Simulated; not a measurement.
# Timings for C6H9MnS6: PBE, RPA@PBE and more

C6H9MnS6 has 22 atoms, and is taken here as neutral and with spin multiplicity 5, which need not be its ground state. A run at the RPA@PBE/def2-SVP level (268 basis functions) needed 15 s, on 8 threads of an Arm Neoverse V2, building on an earlier run.

Neighbour distances: Mn–S 2.37 to 2.61 Å, C–S 1.69 to 1.72 Å, C–C 1.50 Å, C–H 1.11 Å. Single points, computed with an electronic-structure code. Settings: unrestricted; no search from other starts; started from an earlier run. Each run used 8 threads of an Arm Neoverse V2.

| Method | Basis | Energy (hartree) | Correlation energy (hartree) | Wall time | Notes |
| --- | --- | --- | --- | --- | --- |
| PBE-D4 | def2-SVP (268 functions) | −3771.78122 | – | 7.0 s |  |
| r²SCAN-D4 | def2-TZVP (507 functions) | −3774.23553 | – | 35 s |  |
| HF | STO-3G (111 functions) | −3726.61999 | – | 3.3 s |  |
| PBE0-D4 | def2-SVP (268 functions) | −3771.99451 | – | 12 s |  |
| MP2 | def2-SVP (268 functions) | −3768.33411 | −1.90396 | 18 s | 41 frozen orbitals |
| RPA@PBE | def2-SVP (268 functions) | −3769.35589 | −3.14145 | 15 s | 41 frozen orbitals |

No ratio to PBE-D4/def2-SVP is drawn for the higher levels, because of different settings or a start from an earlier run. ⟨S²⟩ of the unrestricted determinant reaches 6.55, against 6.00 for a pure spin state.

The RPA@PBE/def2-SVP run was launched with `dft run in.yaml --threads 8 --pin off --events-out ev --progress --plain --max-ram 19148MiB`.

Each time is the wall time of a single run on a shared host, where other jobs can slow it. The program was a development build of December 2026, and later builds may differ in speed. Results belong to these settings; their convergence is not shown here.
